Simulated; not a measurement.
# Timings for NiAl47O72: PBEsol and HSE06

The system is a supercell of composition NiAl47O72 with a charge of +1 per cell. A run at the HSE06 level (120 atoms, 1×1×1 shifted k mesh) needed 24 s, on one NVIDIA GB200 GPU and 8 threads of an Arm Neoverse V2. Every run below took under a minute.

Cell: 120 atoms, edges of 9.548, 9.548 and 13.014 Å, angles of 90°, 90° and 120°, 8.56 Å³ per atom. Single point with forces, populations and analysis of states, computed with an electronic-structure code. Settings: plane waves to 420 eV with PAW; a 1×1×1 shifted k mesh; no spin polarisation; symmetry off. HSE06 took 24 s on one NVIDIA GB200 GPU and 8 threads of an Arm Neoverse V2. Result: gap 2.94 eV, largest force 0.381 eV/Å.

Starting cell: 120 atoms, edges of 9.548, 9.548 and 13.014 Å, angles of 90°, 90° and 120°, 8.56 Å³ per atom. Its atoms' positions may differ from those above. Relaxation of the atoms, run with an electronic-structure code. Further output: populations. Settings: plane waves to 420 eV with PAW; a 1×1×1 shifted k mesh; no spin polarisation; symmetry off. PBEsol took 8.0 s on one NVIDIA GB200 GPU and 8 threads of an Arm Neoverse V2. Result: gap 1.53 eV.

The HSE06 run was launched with `dft run in.yaml --threads 8 --pin off --max-ram 118750MiB --runs-dir r --events-out ev --progress --plain --backend cuda --devices 0, --max-vram 170GiB`.

Times are wall-clock times, each measured once on a host shared with other jobs, which makes it rough. Other jobs may have used the GPU too. The times of the program are those of a development build of December 2026. Gaps lie between the cell's highest filled and lowest empty level on the k mesh. The 1×1×1 mesh is coarse, and a denser one would cost more. Results belong to these settings; their convergence is not shown here.
